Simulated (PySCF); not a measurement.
# Timings for BHSClF: RPA@PBE and G₀W₀@PBE0

The system is BHSClF in a periodic box. A run at the G₀W₀@PBE0 level (5 atoms, 1×1×1 k mesh) finished in 41 s in PySCF, on 2 threads of an Arm Neoverse V1, building on an earlier run. Every run below took under a minute.

Cell: 5 atoms, edges of 13.000, 12.000 and 11.000 Å, angles of 90°. Single points, computed with PySCF 2.14.0. Settings: Gaussian basis pob-tzvp-rev2 (all-electron); a 1×1×1 k mesh; no spin polarisation; integrals read from an earlier run. Hardware for each run: 2 threads of an Arm Neoverse V1.

| Method | Gap (eV) | Correlation energy (eV/atom) | Wall time | Notes |
| --- | --- | --- | --- | --- |
| RPA@PBE | – | −3.731 | 30 s | 12 frozen bands; time includes a second solve with a finite-size correction |
| G₀W₀@PBE0 | 11.99 | – | 41 s | 12 frozen bands |

No cost ratio is given, because of a start from an earlier run. The 11.99 eV of G₀W₀@PBE0 is a quasiparticle gap; its starting point has 8.13 eV.

The G₀W₀@PBE0 run was launched with `OMP_NUM_THREADS=2 python -u run.py > log`.

Times are wall-clock times, each measured once on a host shared with other jobs, which makes it rough. Gaps lie between the cell's highest filled and lowest empty level on the k mesh. Results belong to these settings; their convergence is not shown here.
